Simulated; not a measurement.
# C4H8FNS at 2 levels of theory: results, times and hardware

C4H8FNS (SMILES NCC1C(F)C1S) has 15 atoms, and is taken here as neutral and with spin multiplicity 1. A run at the r²SCAN-D4/def2-SVP level (142 basis functions) finished in 2.1 s, on 4 threads of an Arm Neoverse V1.

Neighbour distances include: C–S 1.80 Å, C–F 1.36 Å, C–N 1.46 Å, C–C 1.49 to 1.51 Å. Single points, run with an electronic-structure code. Hardware for each run: 4 threads of an Arm Neoverse V1.

| Method | Basis | Energy (hartree) | Wall time | Notes |
| --- | --- | --- | --- | --- |
| r²SCAN-D4 | def2-SVP (142 functions) | −709.42590 | 2.1 s | no search from other starts |
| HF | STO-3G (47 functions) | −699.17936 | 0.20 s |  |

No cost ratio is given, since the runs differ in settings.

The r²SCAN-D4/def2-SVP run was launched with `dft run input.yaml --threads 4 --pin off --max-ram 7830MiB --events-out events.jsonl --progress --plain --runs-dir runs`.

Times are wall-clock times, each measured once on a host shared with other jobs, which makes it rough. The program was a development build of December 2026, and later builds may differ in speed. Unless noted, its times include a search for a lower state from other starts. The results hold for the settings shown, and need not be converged.
